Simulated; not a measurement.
# The cost of calculations on C6H16BN

C6H16BN (SMILES CC(C)B(N)C(C)C) has 24 atoms, and is taken here as neutral and with spin multiplicity 1. A run at the CCSD(T)/def2-TZVPP level (472 basis functions) finished in 26 s, on one NVIDIA H100 GPU and 4 threads of an AMD EPYC 7R13 (Zen 3). Every run below took under a minute.

Neighbour distances include: C–C 1.53 Å, B–N 1.40 Å, B–C 1.59 Å, N–H 1.01 Å. Single points, run with an electronic-structure code. Each run used one NVIDIA H100 GPU and 4 threads of an AMD EPYC 7R13 (Zen 3).

| Method | Basis | Energy (hartree) | Correlation energy (hartree) | HOMO–LUMO gap (eV) | Dipole (D) | Wall time | Notes |
| --- | --- | --- | --- | --- | --- | --- | --- |
| LDA | def2-TZVPP (472 functions) | −315.05007 | – | 5.92 | – | 2.8 s |  |
| revPBE-D4 | def2-TZVPP (472 functions) | −318.01056 | – | 6.19 | – | 3.2 s |  |
| B97M-V | def2-TZVPP (472 functions) | −318.07122 | – | 6.69 | – | 4.1 s |  |
| r²SCAN-D4 | def2-TZVPP (472 functions) | −317.86127 | – | 6.72 | 1.33 | 5.5 s | also forces |
| HSE06-D4 | def2-TZVPP (472 functions) | −317.65498 | – | 7.53 | – | 3.3 s |  |
| PBE0-D4 | def2-TZVPP (472 functions) | −317.67664 | – | 8.30 | – | 3.4 s |  |
| r²SCAN0-D4 | def2-TZVPP (472 functions) | −317.83994 | – | 8.78 | – | 5.5 s |  |
| PBE-QIDH | def2-TZVPP (472 functions) | −317.62179 | – | – | – | 4.9 s | 8 frozen orbitals |
| MP2 | def2-QZVPP (936 functions) | −317.31743 | −1.46717 | – | – | 7.5 s | 8 frozen orbitals |
| RPA@PBE | def2-TZVPP (472 functions) | −318.07910 | −2.31762 | – | – | 4.1 s | 8 frozen orbitals |
| CCSD(T) | def2-TZVPP (472 functions) | −317.35584 | −1.52052 | – | – | 26 s | 8 frozen orbitals |

No ratio to LDA/def2-TZVPP is drawn for the higher levels, because of different settings or a GPU on a shared host.

The CCSD(T)/def2-TZVPP run was launched with `dft run in.yaml --threads 4 --pin off --events-out ev --progress --plain --max-ram 66560MiB --backend cuda --devices 0, --max-vram 37GiB`.

Each time is the wall time of a single run on a shared host, where other jobs can slow it. Other jobs may have used the GPU too. The program was a development build of December 2026, and later builds may differ in speed. Unless noted, its times include a search for a lower state from other starts. The results hold for the settings shown, and need not be converged.
